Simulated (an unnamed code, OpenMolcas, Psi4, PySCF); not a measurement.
The cost of calculations on GeNH4O

GeNH4O has 7 atoms, and is taken here with a charge of −1 and with spin multiplicity 1. A run at the CCSD(T)/def2-SVPD level (113 basis functions) needed 62 s in the unnamed code, on 1 thread of an Arm Neoverse V1.

Neighbour distances include: Ge–O 1.77 Å, Ge–N 1.86 Å, Ge–H 1.54 Å, O–H 0.96 Å. Single points, run with the unnamed code. Settings: def2-SVPD (113 functions). Each run used 1 thread of an Arm Neoverse V1.

Method   Energy (hartree)  Correlation energy (hartree)  HOMO–LUMO gap (eV)  Wall time  Notes
PBE      −2208.58042       –                             2.27                9.6 s
SVWN5    −2204.89419       –                             2.39                6.6 s
r²SCAN   −2208.96599       –                             3.07                17 s
HF       −2206.62681       –                             8.70                4.8 s
B3LYP    −2209.09197       –                             3.64                11 s
ωB97M-V  −2208.87562       –                             7.24                86 s
ωB97X    −2209.04958       –                             8.03                38 s
B2PLYP   −2208.55141       –                             –                   16 s       11 frozen orbitals
MP2      −2207.27411       −0.64730                      –                   6.0 s      11 frozen orbitals
RPA@PBE  −2207.55625       −0.97765                      –                   23 s       11 frozen orbitals
CCSD(T)  −2207.30666       −0.67985                      –                   62 s       11 frozen orbitals

On like hardware and at like settings, B2PLYP took about 1.7 times as long as PBE, MP2 about 0.63 times and RPA@PBE about 2.3 times. A ratio under one can come from fewer iterations or a quieter host. No ratio to PBE is drawn for CCSD(T), since the runs differ in settings. The highest filled level lies above zero in at least one run, where the extra charge is then held only by the finite basis. MP2 gives 95 % of the correlation energy of CCSD(T).

The geometry is the same as above. Single points, computed with Psi4 1.11. Settings: def2-SVPD (113 functions). Hardware for each run: 1 thread of an AMD EPYC 9R45 (Zen 5).

Method      Energy (hartree)  Correlation energy (hartree)  HOMO–LUMO gap (eV)  Notes
BLYP        −2209.06429       –                             2.17
r²SCAN      −2208.96579       –                             3.07
HF          −2206.62681       –                             8.70
ωB97X-V     −2208.80584       –                             7.83
DSD-PBEP86  −2207.97855       –                             –                   11 frozen orbitals; density fitting for correlation
MP2         −2207.27411       −0.64730                      –                   11 frozen orbitals
MP3         −2207.26730       −0.64049                      –                   11 frozen orbitals

The highest filled level lies above zero in at least one run, where the extra charge is then held only by the finite basis.

The geometry is the same as above. Single points, computed with PySCF 2.14.0. Settings: def2-SVPD (113 functions). Each one ran with 1 thread of an Intel Xeon at 2.7 GHz.

Method   Energy (hartree)  Correlation energy (hartree)  HOMO–LUMO gap (eV)  Notes
PBE      −2208.58042       –                             2.27
r²SCAN   −2208.96598       –                             3.07
PBE0     −2208.63198       –                             4.10
B2PLYP   −2208.55141       –                             –                   11 frozen orbitals
CCSD(T)  −2207.30666       −0.67985                      –                   11 frozen orbitals

The highest filled level lies above zero in at least one run, where the extra charge is then held only by the finite basis.

The geometry is the same as above. Single points, computed with OpenMolcas 26.06. Settings: def2-SVPD (113 functions). Each run used 1 thread of an Intel Xeon Platinum 8259CL (Cascade Lake).

Method   Energy (hartree)  Correlation energy (hartree)  HOMO–LUMO gap (eV)  Notes
PBE      −2208.58042       –                             2.27
r²SCAN   −2208.96587       –                             3.07
HF       −2206.62681       –                             8.70
PBE0     −2208.63198       –                             4.10
MP2      −2207.27411       −0.64730                      –                   11 frozen orbitals
CCSD(T)  −2207.30666       −0.67985                      –                   11 frozen orbitals; Cholesky decomposition

The highest filled level lies above zero in at least one run, where the extra charge is then held only by the finite basis.

The CCSD(T) (unnamed code) run was launched with:
    dft run job.yaml --threads 1 --pin off --max-ram 3480MiB --events-out events.jsonl --progress --plain --runs-dir runs

Each time is the wall time of a single run on a shared host, where other jobs can slow it. The times of the unnamed code are those of a development build of December 2026. Unless noted, its times include a search for a lower state from other starts. The results hold for the settings shown, and need not be converged.
